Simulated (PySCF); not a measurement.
# LaNH3F3 at 4 levels of theory: results, times and hardware

LaNH3F3 has 8 atoms, and is taken here as neutral and with spin multiplicity 1. A run at the B3LYP level (103 basis functions) took 5.6 s in PySCF, on 2 threads of an Arm Neoverse V1, building on an earlier run. Every run below took under ten seconds.

Neighbour distances: La–F 2.17 Å, La–N 2.73 Å, N–H 1.02 Å. Single points with forces, run with PySCF 2.14.0. Settings: La def2-SVP with ECP46, F def2-SVP, N def2-SVP, H def2-SVP (103 functions); density fitting; started from an earlier run. Each one ran with 2 threads of an Arm Neoverse V1.

| Method | Energy (hartree) | HOMO–LUMO gap (eV) | Dipole (D) | Wall time |
| --- | --- | --- | --- | --- |
| BLYP | −387.60417 | 5.15 | 6.75 | 5.7 s |
| revPBE | −387.60206 | 5.27 | 6.73 | 5.7 s |
| TPSS | −387.71184 | 5.60 | 6.77 | 8.6 s |
| B3LYP | −387.69230 | 7.23 | 6.88 | 5.6 s |

No ratio to BLYP is drawn for TPSS or B3LYP, because of a start from an earlier run.

The B3LYP run was launched with `OMP_NUM_THREADS=2 python run.py`.

Times are wall-clock times, each measured once on a host shared with other jobs, which makes it rough. The results hold for the settings shown, and need not be converged.
